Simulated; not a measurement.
# What PBE and CCSD(T) cost for C3H12GaN

C3H12GaN has 17 atoms, and is taken here with a charge of −1 and with spin multiplicity 2. A run at the CCSD(T)/def2-SVP level (148 basis functions) took 84 s, on 8 threads of an Arm Neoverse V1.

Neighbour distances: Ga–N 2.10 Å, Ga–C 2.02 Å, N–H 1.06 Å, C–H 1.10 to 1.11 Å. Single points, run with an electronic-structure code. Settings: def2-SVP (148 functions); unrestricted. Each one ran with 8 threads of an Arm Neoverse V1.

| Method | Energy (hartree) | Correlation energy (hartree) | Wall time | Notes |
| --- | --- | --- | --- | --- |
| BLYP | −2100.67723 | – | 2.0 s |  |
| PBE | −2100.18877 | – | 2.0 s |  |
| r²SCAN | −2100.61336 | – | 4.2 s |  |
| HF | −2097.83033 | – | 2.8 s |  |
| B3LYP | −2100.79053 | – | 2.8 s |  |
| PBE0-D4 | −2100.27437 | – | 2.9 s |  |
| ωB97M-V | −2100.50084 | – | 10 s |  |
| B2PLYP | −2100.14060 | – | 3.0 s | 13 frozen orbitals |
| MP2 | −2098.71196 | −0.88163 | 2.6 s | 13 frozen orbitals |
| RPA@PBE | −2099.20672 | −1.43110 | 5.1 s | 13 frozen orbitals |
| CCSD(T) | −2098.79631 | −0.96598 | 84 s | 13 frozen orbitals |

No ratio to PBE is drawn for the higher levels, because of different settings or searches for a lower state. MP2 gives 91 % of the correlation energy of CCSD(T).

The CCSD(T) run was launched with `dft run run.yaml --threads 8 --pin off --max-ram 17400MiB --events-out events.jsonl --progress --plain --runs-dir runs`.

Times are wall-clock times, each measured once on a shared host, where other jobs can slow it. The program was a development build of December 2026, and later builds may differ in speed. Unless noted, its times include a search for a lower state from other starts. The results hold for the settings shown, and need not be converged.
